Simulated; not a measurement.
The cost of calculations on Sm

The system is a crystal of composition Sm. A run at the HSE06 level (2 atoms, 5×5×3 k mesh) needed 24 s, on 4 threads of an AMD EPYC 7R43 (Zen 3). Every run below took under a minute.

Cell: 2 atoms, space group P6_3/mmc, edges of 3.644, 3.644 and 5.876 Å, angles of 90°, 90° and 120°, 33.79 Å³ per atom. Single points with forces and stress, run with an electronic-structure code. Settings: no spin polarisation.

Method  Basis        k mesh  Gap (eV)  Pressure (GPa)  Wall time  Hardware                          Notes
PBE     PAW, 420 eV  8×8×5   none      −3.9            2.6 s      2 threads, Arm Neoverse V1
r²SCAN  PAW, 500 eV  9×9×5   none      −3.8            5.8 s      2 threads, AMD EPYC 9R45 (Zen 5)  also fields on a grid
HSE06   PAW, 420 eV  5×5×3   none      0.5             24 s       4 threads, AMD EPYC 7R43 (Zen 3)

No ratio to PBE is drawn for r²SCAN or HSE06, since the runs differ in hardware and settings.

The HSE06 run was launched with:
    dft run input.yaml --threads 4 --pin off --max-ram 10240MiB --backend cpu --events-out ev --progress --plain --runs-dir out

Each time is the wall time of a single run on a shared host, where other jobs can slow it. The times of the program are those of a development build of December 2026. Results belong to these settings; their convergence is not shown here.
